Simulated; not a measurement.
# BeSi27C27: results and run times by method

The system is a supercell of composition BeSi27C27. A run at the r²SCAN level (55 atoms, 2×2×2 shifted k mesh) needed 9.7 s, on 8 threads of an Intel Xeon Platinum 8488C (Sapphire Rapids). Every run below took under ten seconds.

Cell: 55 atoms, edges of 9.291 Å, angles of 60°, 10.31 Å³ per atom. Single points with forces, run with an electronic-structure code. Settings: a 2×2×2 shifted k mesh; no spin polarisation. Each one ran with 8 threads of an Intel Xeon Platinum 8488C (Sapphire Rapids).
- PBE (plane waves to 420 eV with PAW (an earlier set); started from an earlier run; also populations and analysis of states): 4.0 s; gap 0.06 eV, largest force 0.012 eV/Å
- r²SCAN (plane waves to 500 eV with PAW (an earlier set)): 9.7 s; gap 0.07 eV, largest force 0.049 eV/Å

No ratio is drawn from the two times, since the runs differ in settings.

The r²SCAN run was launched with `dft run input.yaml --threads 8 --pin off --max-ram 18841MiB --backend cpu --events-out ev --progress --plain --runs-dir out`.

Each time is the wall time of a single run on a host shared with other jobs, which makes it rough. The times of the program are those of a development build of December 2026. Gaps lie between the cell's highest filled and lowest empty level on the k mesh. Results belong to these settings; their convergence is not shown here.
